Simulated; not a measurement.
How long does HSE06 take for In17P15?

The system is a supercell of composition In17P15 with a charge of −2 per cell. A run at the HSE06 level (32 atoms, 1×1×1 shifted k mesh) finished in 39 s, on 8 threads of an Intel Xeon 6975P-C (Granite Rapids), building on an earlier run. Every run below took under a minute.

Cell: 32 atoms, edges of 10.233 Å, angles of 109.5°, 25.78 Å³ per atom. Single points with forces, run with an electronic-structure code. Settings: a 1×1×1 shifted k mesh; no spin polarisation. Each one ran with 8 threads of an Intel Xeon 6975P-C (Granite Rapids).

Method  Basis                         Gap (eV)  Largest force (eV/Å)  Wall time  Notes
PBE     PAW (an earlier set), 550 eV  1.12      0.006                 4.5 s
r²SCAN  PAW (an earlier set), 500 eV  1.40      0.091                 5.9 s
HSE06   PAW (an earlier set), 420 eV  –         0.048                 39 s       started from an earlier run; also populations and analysis of states

No ratio to PBE is drawn for r²SCAN or HSE06, since the runs differ in settings. At one k point in this cell, the results of HSE06 may be off.

The HSE06 run was launched with:
    dft run input.yaml --threads 8 --pin off --max-ram 18841MiB --backend cpu --events-out ev --progress --plain --runs-dir out

Each time is the wall time of a single run on a shared host, where other jobs can slow it. The times of the program are those of a development build of December 2026. Gaps lie between the cell's highest filled and lowest empty level on the k mesh. The 1×1×1 mesh is coarse, and a denser one would cost more. The results hold for the settings shown, and need not be converged.
